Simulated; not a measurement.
# ZrH3S3F: results and run times by method

ZrH3S3F has 8 atoms, and is taken here as neutral and with spin multiplicity 1. A run at the r²SCAN-D4/def2-SVP level (114 basis functions) needed 3.3 s, on 2 threads of an Arm Neoverse V2. Every run below took under ten seconds.

Neighbour distances include: Zr–S 2.48 to 2.96 Å, Zr–F 1.86 Å, S–S 2.07 Å, Zr–H 1.74 Å. Single points, run with an electronic-structure code. Each run used 2 threads of an Arm Neoverse V2.
- r²SCAN-D4 (def2-SVP, 114 functions; no search from other starts; core potential): 3.3 s; energy −1342.88341 hartree, HOMO–LUMO gap 3.66 eV
- HF (STO-3G, 62 functions): 0.56 s; energy −4782.77034 hartree

No ratio is drawn from the two times, since the runs differ in settings.

The r²SCAN-D4/def2-SVP run was launched with `dft run input.yaml --threads 2 --pin off --max-ram 5220MiB --events-out events.jsonl --progress --plain --runs-dir runs`.

Each time is the wall time of a single run on a shared host, where other jobs can slow it. The program was a development build of December 2026, and later builds may differ in speed. Unless noted, its times include a search for a lower state from other starts. Results belong to these settings; their convergence is not shown here.
